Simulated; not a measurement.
# What PBE and HSE06 cost for Sb2Te2S

The system is a crystal of composition Sb2Te2S. A run at the HSE06 level (5 atoms, 4×4×4 k mesh) needed 2.0 min, on 4 threads of an Arm Neoverse V2. Every run below took under five minutes.

Cell: 5 atoms, space group R-3m, edges of 10.283 Å, angles of 23.3°, 29.89 Å³ per atom. Single points with forces, stress and bands on a path, run with an electronic-structure code. Settings: no spin polarisation.
- PBE (plane waves to 420 eV with PAW; 8×8×8 mesh): 5.6 s on 4 threads of an Arm Neoverse V2; gap 0.11 eV, pressure 1.7 GPa, largest force 0.181 eV/Å
- r²SCAN (plane waves to 500 eV with PAW; 8×8×8 mesh): 14 s on 4 threads of an Arm Neoverse V2; gap 0.30 eV, pressure 0.9 GPa, largest force 0.034 eV/Å
- HSE06 (plane waves to 420 eV with PAW; 4×4×4 mesh): 2.0 min on 4 threads of an Arm Neoverse V2; gap 0.45 eV, pressure 0.0 GPa, largest force 0.242 eV/Å
- PBE0 (plane waves to 420 eV with PAW; 4×4×4 mesh): 46 s on one NVIDIA H100 GPU and 2 threads of an AMD EPYC 7R13 (Zen 3); gap 0.95 eV, pressure 0.0 GPa, largest force 0.269 eV/Å

No ratio to PBE is drawn for r²SCAN, HSE06 or PBE0, since the runs differ in hardware or settings.

Starting cell: 5 atoms, space group R-3m, edges of 9.952 Å, angles of 24°, 28.68 Å³ per atom. Relaxations of cell and atoms, computed with an electronic-structure code. Settings: a 6×6×6 k mesh; no spin polarisation. Hardware for each run: 2 threads of an AMD EPYC 7R13 (Zen 3).
- PBE-D4 (plane waves to 420 eV with PAW): 14 s; relaxed volume 28.66 Å³/atom, gap 0.09 eV
- r²SCAN+rVV10 (plane waves to 500 eV with PAW): 96 s; relaxed volume 29.89 Å³/atom, gap 0.27 eV

No ratio is drawn from the two times, since the runs differ in settings.

The HSE06 run was launched with `dft run input.yaml --threads 4 --pin off --max-ram 4608MiB --backend cpu --events-out ev --progress --plain --runs-dir out`.

Times are wall-clock times, each measured once on a shared host, where other jobs can slow it. Other jobs may have used the GPU too. The times of the program are those of a development build of December 2026. Gaps are read on the k mesh, which can miss the band edges. Results belong to these settings; their convergence is not shown here.
